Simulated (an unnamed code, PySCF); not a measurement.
C2H4F3NSi: results and run times by method

C2H4F3NSi (SMILES C=N[SiH2]C(F)(F)F) has 11 atoms, and is taken here as neutral and with spin multiplicity 1. An NMR calculation at the PBE0/6-311+G(2d,p) level (221 basis functions) finished in 28 s in PySCF, on 1 thread of an Intel Xeon Platinum 8488C (Sapphire Rapids).

Neighbour distances include: Si–N 1.71 Å, Si–C 1.95 Å, C–F 1.34 to 1.35 Å, C–N 1.25 Å. NMR calculations, run with PySCF 2.14.0 (with in-house routines). Settings: density fitting. Each one ran with 1 thread of an Intel Xeon Platinum 8488C (Sapphire Rapids).

Method   Basis                          Mean C shielding (ppm)  Mean H shielding (ppm)  HOMO–LUMO gap (eV)  Wall time  Notes
KT3      6-311G** (158 functions)       44.8                    25.10                   3.85                14 s       continuum solvent, benzene
PBE0     6-311+G(2d,p) (221 functions)  31.1                    24.57                   6.02                28 s       continuum solvent, cyclohexane
ωB97X-D  6-311+G(2d,p) (221 functions)  32.6                    24.82                   9.72                34 s

No ratio to KT3/6-311G** is drawn for PBE0/6-311+G(2d,p) or ωB97X-D/6-311+G(2d,p), since the runs differ in settings.

Neighbour distances include: Si–N 1.71 Å, Si–C 1.95 Å, C–F 1.34 to 1.35 Å, C–N 1.25 Å. Single point, computed with the unnamed code. Settings: def2-SVP (122 functions); no search from other starts. r²SCAN-D4 result: energy −721.72345 hartree.

The r²SCAN-D4/def2-SVP run was launched with:
    dft run input.yaml --threads 2 --pin off --max-ram 4350MiB --events-out events.jsonl --progress --plain --runs-dir runs

Times are wall-clock times, each measured once on a shared host, where other jobs can slow it. The results hold for the settings shown, and need not be converged.
